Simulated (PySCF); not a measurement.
# The cost of calculations on C10H10N2O3

C10H10N2O3 (SMILES O=[N+]([O-])CC1CC(c2ccccc2)=NO1) has 25 atoms, and is taken here as neutral and with spin multiplicity 1. An NMR calculation at the B3LYP/pcSseg-1 level (305 basis functions) finished in 3.5 min in PySCF, on 1 thread of an Intel Xeon Platinum 8259CL (Cascade Lake).

Neighbour distances include: N–O 1.21 to 1.36 Å, C–O 1.43 Å, C–N 1.27 to 1.47 Å, C–C 1.38 to 1.55 Å. NMR calculations, computed with PySCF 2.14.0 (with in-house routines). Settings: pcSseg-1 (305 functions); density fitting. Each run used 1 thread of an Intel Xeon Platinum 8259CL (Cascade Lake).
- PBE: 6.0 min; mean C shielding 67.2 ppm, mean H shielding 25.58 ppm, HOMO–LUMO gap 2.69 eV
- B3LYP: 3.5 min; mean C shielding 64.5 ppm, mean H shielding 25.81 ppm, HOMO–LUMO gap 4.28 eV
- PBE0 (also fields on a grid): 4.4 min; mean C shielding 70.4 ppm, mean H shielding 25.62 ppm, HOMO–LUMO gap 4.77 eV

No ratio to PBE is drawn for B3LYP or PBE0, because of different settings or possibly different loads on the hosts. A busy host probably lengthened the runs of PBE, B3LYP and PBE0.

Times are wall-clock times, each measured once on a host shared with other jobs, which makes it rough. Results belong to these settings; their convergence is not shown here.
